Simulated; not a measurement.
# Timings for B2SiH5O: PBE, CCSD(T) and more

B2SiH5O (SMILES BB[SiH+]O) has 9 atoms, and is taken here with a charge of +1 and with spin multiplicity 1. A run at the CCSD(T)/def2-TZVPP level (205 basis functions) needed 75 s, on 2 threads of an Arm Neoverse V1. Every run below took under five minutes.

Neighbour distances include: Si–O 1.58 Å, B–Si 1.98 Å, B–B 1.63 Å, Si–H 1.48 Å. Single points, run with an electronic-structure code. Settings: def2-TZVPP (205 functions). Each one ran with 2 threads of an Arm Neoverse V1.
- PBE-D4: 2.5 s; energy −416.84484 hartree
- r²SCAN-D4: 4.9 s; energy −417.06224 hartree
- B3LYP-D4: 3.0 s; energy −417.20914 hartree
- PBE0-D4: 3.1 s; energy −416.88646 hartree, HOMO–LUMO gap 5.86 eV
- ωB97M-V: 11 s; energy −417.08480 hartree
- CCSD(T) (8 frozen orbitals): 75 s; energy −416.44287 hartree, correlation energy −0.58585 hartree

At the same numerical settings on the same kind of machine, r²SCAN-D4 took about 2.0 times as long as PBE-D4, ωB97M-V about 4.2 times and CCSD(T) about 30 times.

The CCSD(T) run was launched with `dft run in.yaml --threads 2 --pin off --events-out ev --progress --plain --max-ram 4352MiB`.

Each time is the wall time of a single run on a host shared with other jobs, which makes it rough. The program was a development build of December 2026, and later builds may differ in speed. Unless noted, its times include a search for a lower state from other starts. The results hold for the settings shown, and need not be converged.
